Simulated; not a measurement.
# How long does r²SCAN take for CH2ClGeSi?

CH2ClGeSi has 6 atoms, and is taken here as neutral and with spin multiplicity 2. A run at the r²SCAN-D4/def2-SVP level (92 basis functions) finished in 3.6 s, on 2 threads of an Intel Xeon at 2.7 GHz. Every run below took under ten seconds.

Neighbour distances: Ge–Si 2.54 Å, Ge–C 1.88 Å, C–Cl 1.75 Å, Si–C 1.83 Å. No bond of normal length joins CClGeSi, H and H, which come within 0.80 Å. Single points, computed with an electronic-structure code. Settings: unrestricted. Each one ran with 2 threads of an Intel Xeon at 2.7 GHz.

| Method | Basis | Energy (hartree) | Wall time | Notes |
| --- | --- | --- | --- | --- |
| r²SCAN-D4 | def2-SVP (92 functions) | −2865.27090 | 3.6 s | no search from other starts |
| HF | STO-3G (43 functions) | −2830.32243 | 1.9 s |  |

No cost ratio is given, since the runs differ in settings. ⟨S²⟩ of the unrestricted determinant reaches 1.03, against 0.75 for a pure spin state.

The r²SCAN-D4/def2-SVP run was launched with `dft run input.yaml --threads 2 --pin off --max-ram 4350MiB --events-out events.jsonl --progress --plain --runs-dir runs`.

Each time is the wall time of a single run on a shared host, where other jobs can slow it. The times of the program are those of a development build of December 2026. Unless noted, its times include a search for a lower state from other starts. Results belong to these settings; their convergence is not shown here.
